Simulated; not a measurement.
# How long does r²SCAN take for AlGe2H5?

AlGe2H5 has 8 atoms, and is taken here as neutral and with spin multiplicity 1. A run at the r²SCAN-D4/def2-SVP level (107 basis functions) took 1.0 s, on 2 threads of an Intel Xeon 6975P-C (Granite Rapids). Every run below took under ten seconds.

Neighbour distances: Ge–Ge 2.38 Å, Al–Ge 2.54 to 2.57 Å, Al–H 1.58 Å. No bond of normal length joins AlGe2H2, H, H and H, which come within 0.82 Å. Single points, computed with an electronic-structure code. Each run used 2 threads of an Intel Xeon 6975P-C (Granite Rapids).

| Method | Basis | Energy (hartree) | HOMO–LUMO gap (eV) | Wall time | Notes |
| --- | --- | --- | --- | --- | --- |
| r²SCAN-D4 | def2-SVP (107 functions) | −4398.70847 | 1.13 | 1.0 s | no search from other starts |
| HF | STO-3G (50 functions) | −4345.22172 | – | 0.22 s |  |

No cost ratio is given, since the runs differ in settings.

The r²SCAN-D4/def2-SVP run was launched with `dft run input.yaml --threads 2 --pin off --max-ram 4350MiB --events-out events.jsonl --progress --plain --runs-dir runs`.

Each time is the wall time of a single run on a shared host, where other jobs can slow it. The times of the program are those of a development build of December 2026. Unless noted, its times include a search for a lower state from other starts. The results hold for the settings shown, and need not be converged.
